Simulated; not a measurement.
Timings for CH6BNS: HF and r²SCAN

CH6BNS (SMILES BNSC) has 10 atoms, and is taken here as neutral and with spin multiplicity 1. A run at the r²SCAN-D4/def2-SVP level (90 basis functions) needed 2.7 s, on 2 threads of an Intel Xeon at 2.5 GHz (Skylake/Cascade Lake).

Neighbour distances include: N–S 1.72 Å, C–S 1.82 Å, B–N 1.38 Å, N–H 1.01 Å. Single points, run with an electronic-structure code. Hardware for each run: 2 threads of an Intel Xeon at 2.5 GHz (Skylake/Cascade Lake).

Method     Basis                    Energy (hartree)  Wall time  Notes
r²SCAN-D4  def2-SVP (90 functions)  −519.19441        2.7 s      no search from other starts
HF         STO-3G (30 functions)    −512.21716        0.67 s

No cost ratio is given, since the runs differ in settings.

The r²SCAN-D4/def2-SVP run was launched with:
    dft run input.yaml --threads 2 --pin off --max-ram 4350MiB --events-out events.jsonl --progress --plain --runs-dir runs

Each time is the wall time of a single run on a host shared with other jobs, which makes it rough. The times of the program are those of a development build of December 2026. Unless noted, its times include a search for a lower state from other starts. Results belong to these settings; their convergence is not shown here.
